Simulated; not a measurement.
# CH3BSeZn at 4 levels of theory: results, times and hardware

CH3BSeZn has 7 atoms, and is taken here as neutral and with spin multiplicity 1. A run at the CCSD(T)/def2-SVP level (106 basis functions) finished in 28 s, on 2 threads of an Intel Xeon at 2.5 GHz (Skylake/Cascade Lake).

Neighbour distances include: Zn–Se 2.37 Å, B–Se 1.94 Å, Zn–C 1.98 Å, Zn–B 2.39 Å. Single points, run with an electronic-structure code. Each one ran with 2 threads of an Intel Xeon at 2.5 GHz (Skylake/Cascade Lake).
- PBE0 (def2-TZVPD, 209 functions; also forces): 18 s; energy −4245.12445 hartree, HOMO–LUMO gap 4.27 eV, dipole 3.00 D
- MP2 (def2-TZVPP, 216 functions; 16 frozen orbitals): 15 s; energy −4243.34281 hartree, correlation energy −1.37785 hartree
- CCSD(T) (def2-SVP, 106 functions; 16 frozen orbitals): 28 s; energy −4242.20969 hartree, correlation energy −0.85462 hartree

No ratio to PBE0/def2-TZVPD is drawn for MP2/def2-TZVPP or CCSD(T)/def2-SVP, since the runs differ in settings.

Another geometry was used too. Neighbour distances include: Zn–Se 2.50 Å, B–Se 1.87 Å, Zn–C 2.05 Å, Zn–B 2.57 Å. Single point, computed with an electronic-structure code. Settings: def2-SVP (106 functions); no search from other starts. r²SCAN-D4 took 3.9 s on 2 threads of an Intel Xeon at 2.5 GHz (Skylake/Cascade Lake). Result: energy −4245.05645 hartree, HOMO–LUMO gap 2.33 eV.

The CCSD(T)/def2-SVP run was launched with `dft run input.yaml --threads 2 --pin off --max-ram 4350MiB --events-out events.jsonl --progress --plain --runs-dir runs`.

Times are wall-clock times, each measured once on a host shared with other jobs, which makes it rough. The program was a development build of December 2026, and later builds may differ in speed. Unless noted, its times include a search for a lower state from other starts. The results hold for the settings shown, and need not be converged.
